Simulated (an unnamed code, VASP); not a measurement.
SbTeI at 4 levels of theory: results, times and hardware

The system is a slab of composition SbTeI. A run at the HSE06 level (3 atoms, 6×6×1 k mesh) finished in 5.0 min in the unnamed code, on 4 threads of an Arm Neoverse V2.

Cell: 3 atoms, edges of 4.172, 4.172 and 31.085 Å, angles of 90°, 90° and 120°. Single points with forces and stress, run with the unnamed code. Settings: no spin polarisation.

Method  Basis        k mesh   Gap (eV)  Largest force (eV/Å)  Wall time  Hardware                                            Notes
PBE     PAW, 420 eV  6×6×1    1.32      0.133                 4.3 s      4 threads, Arm Neoverse V1                          also fields on a grid
r²SCAN  PAW, 500 eV  12×12×1  1.32      0.009                 19 s       4 threads, Arm Neoverse V2                          also bands on a path
HSE06   PAW, 420 eV  6×6×1    1.72      0.174                 5.0 min    4 threads, Arm Neoverse V2                          also bands on a path
HSE06   PAW, 420 eV  6×6×1    1.72      0.174                 43 s       1 × NVIDIA H100 + 2 threads, AMD EPYC 7R13 (Zen 3)  also bands on a path

No ratio to PBE is drawn for r²SCAN, HSE06 (CPU) or HSE06 (GPU), since the runs differ in hardware and settings. From PBE to HSE06 (CPU) the gap goes from 1.32 to 1.72 eV.

The cell is the same as above. Single points with forces and stress, computed with VASP 6.6.1. Settings: a 6×6×1 k mesh; no spin polarisation.

Method  Basis                    Gap (eV)  Largest force (eV/Å)  Hardware                      Notes
PBE     PAW (I, Sb, Te), 400 eV  1.32      0.152                 1 MPI rank, AMD EPYC (Zen 5)
r²SCAN  PAW (I, Sb, Te), 440 eV  1.42      0.037                 1 MPI rank, AMD EPYC (Zen 5)
HSE06   PAW (I, Sb, Te), 400 eV  1.73      0.262                 1 MPI rank, Intel Xeon        also fields on a grid

From PBE to HSE06 the gap goes from 1.32 to 1.73 eV.

Another structure of this composition, at the start: 3 atoms, edges of 4.324, 4.324 and 30.580 Å, angles of 90°, 90° and 120°. Relaxations of the atoms and part of the cell, run with the unnamed code. Settings: a 6×6×1 k mesh; no spin polarisation. Each run used 4 threads of an AMD EPYC (Zen 3).

Method  Basis        Gap (eV)  Wall time
LDA     PAW, 420 eV  1.21      28 s
r²SCAN  PAW, 500 eV  1.45      57 s

No ratio is drawn from the two times, since the runs differ in settings.

The HSE06 (unnamed code, CPU) run was launched with:
    dft run input.yaml --threads 4 --pin off --max-ram 5529MiB --backend cpu --events-out ev --progress --plain --runs-dir out

Times are wall-clock times, each measured once on a shared host, where other jobs can slow it. Other jobs may have used the GPU too. The unnamed code was a development build of December 2026, and later builds may differ in speed. Gaps lie between the cell's highest filled and lowest empty level on the k mesh. The results hold for the settings shown, and need not be converged.
